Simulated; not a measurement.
# Ti4GaS8 at 2 levels of theory: results, times and hardware

The system is a crystal of composition Ti4GaS8. A run at the r²SCAN level (13 atoms, 6×6×6 k mesh) finished in 75 s, on 1 thread of an Arm Neoverse V2. Every run below took under five minutes.

Cell: 13 atoms, space group F-43m, edges of 7.072 Å, angles of 60°, 19.24 Å³ per atom. Single points with forces, stress, populations and field gradients, computed with an electronic-structure code. Settings: no spin polarisation. Each one ran with 1 thread of an Arm Neoverse V2.
- PBE (plane waves to 420 eV with PAW; 5×5×5 mesh): 20 s; no gap, pressure 0.4 GPa, largest force 0.173 eV/Å
- r²SCAN (plane waves to 500 eV with PAW; 6×6×6 mesh): 75 s; no gap, pressure −0.8 GPa, largest force 0.090 eV/Å

No ratio is drawn from the two times, since the runs differ in settings.

The r²SCAN run was launched with `dft run input.yaml --threads 1 --pin off --max-ram 2560MiB --backend cpu --events-out ev --progress --plain --runs-dir out`.

Times are wall-clock times, each measured once on a host shared with other jobs, which makes it rough. The program was a development build of December 2026, and later builds may differ in speed. The results hold for the settings shown, and need not be converged.
